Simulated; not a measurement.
# What PBE and CCSDT(Q) cost for HfN2

HfN2 has 3 atoms, and is taken here with a charge of +1 and with spin multiplicity 4, which need not be its ground state. A run at the CCSDT(Q)/def2-SVP level (60 basis functions) took 15 s, on one NVIDIA H100 GPU and 2 threads of an AMD EPYC 7R13 (Zen 3). Every run below took under five minutes.

Neighbour distances: Hf–N 1.96 Å. Single points, run with an electronic-structure code. Settings: def2-SVP (60 functions); unrestricted; core potential.

| Method | Energy (hartree) | Correlation energy (hartree) | Wall time | Hardware | Notes |
| --- | --- | --- | --- | --- | --- |
| PBE | −156.80610 | – | 21 s | 1 thread, AMD EPYC 7R13 (Zen 3) |  |
| r²SCAN | −156.86549 | – | 90 s | 1 thread, AMD EPYC 7R13 (Zen 3) |  |
| HF | −155.84290 | – | 9.5 s | 1 thread, AMD EPYC 7R13 (Zen 3) |  |
| B3LYP | −156.91078 | – | 12 s | 1 thread, AMD EPYC 7R13 (Zen 3) |  |
| PBE0 | −156.75330 | – | 18 s | 1 thread, AMD EPYC 7R13 (Zen 3) |  |
| ωB97M-V | −156.77077 | – | 2.3 min | 1 thread, AMD EPYC 7R13 (Zen 3) |  |
| B2PLYP | −156.62127 | – | 27 s | 1 thread, AMD EPYC 7R13 (Zen 3) | 6 frozen orbitals |
| RPA@PBE | −156.33821 | −0.59645 | 34 s | 1 thread, AMD EPYC 7R13 (Zen 3) | 6 frozen orbitals |
| CCSD(T) | −156.18795 | −0.34505 | 51 s | 1 thread, AMD EPYC 7R13 (Zen 3) | 6 frozen orbitals |
| CCSDT(Q) | −156.19616 | −0.35325 | 15 s | 1 × NVIDIA H100 + 2 threads, AMD EPYC 7R13 (Zen 3) | 6 frozen orbitals |

No ratio to PBE is drawn for the higher levels, because of different hardware or searches for a lower state. ⟨S²⟩ of the unrestricted determinant reaches 4.87, against 3.75 for a pure spin state. CCSDT(Q) lies 8.21 millihartree below CCSD(T). The T1 diagnostic reaches 0.097, so coupled cluster is less dependable here than usual.

The CCSDT(Q) run was launched with `dft run in.yaml --threads 2 --pin off --events-out ev --progress --plain --max-ram 16896MiB --backend cuda --devices 0, --max-vram 18GiB`.

Each time is the wall time of a single run on a host shared with other jobs, which makes it rough. Other jobs may have used the GPU too. The times of the program are those of a development build of December 2026. Unless noted, its times include a search for a lower state from other starts. The results hold for the settings shown, and need not be converged.
